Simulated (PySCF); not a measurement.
# The cost of calculations on C4N4NpO2

C4N4NpO2 has 11 atoms, and is taken here with a charge of −1 and with spin multiplicity 1. A run at the PBE0 level (227 basis functions) took 27 s in PySCF, on 4 threads of an Intel Xeon Platinum 8488C (Sapphire Rapids), building on an earlier run. Every run below took under a minute.

Neighbour distances: Np–O 1.74 Å, Np–N 2.29 Å, C–N 1.18 Å. Single points with forces, computed with PySCF 2.14.0. Settings: Np Stuttgart RSC 1997 with ECP60, O def2-SVP, N def2-SVP, C def2-SVP (227 functions); density fitting; started from an earlier run. Each run used 4 threads of an Intel Xeon Platinum 8488C (Sapphire Rapids).

| Method | Energy (hartree) | HOMO–LUMO gap (eV) | Wall time |
| --- | --- | --- | --- |
| BLYP | −1035.89398 | 0.76 | 40 s |
| CAM-B3LYP | −1035.68354 | 5.49 | 39 s |
| PBE0 | −1035.33509 | 3.00 | 27 s |
| TPSSh | −1035.84051 | 1.75 | 44 s |

No ratio to BLYP is drawn for CAM-B3LYP, PBE0 or TPSSh, because of a start from an earlier run.

The PBE0 run was launched with `OMP_NUM_THREADS=4 python run.py`.

Times are wall-clock times, each measured once on a shared host, where other jobs can slow it. The results hold for the settings shown, and need not be converged.
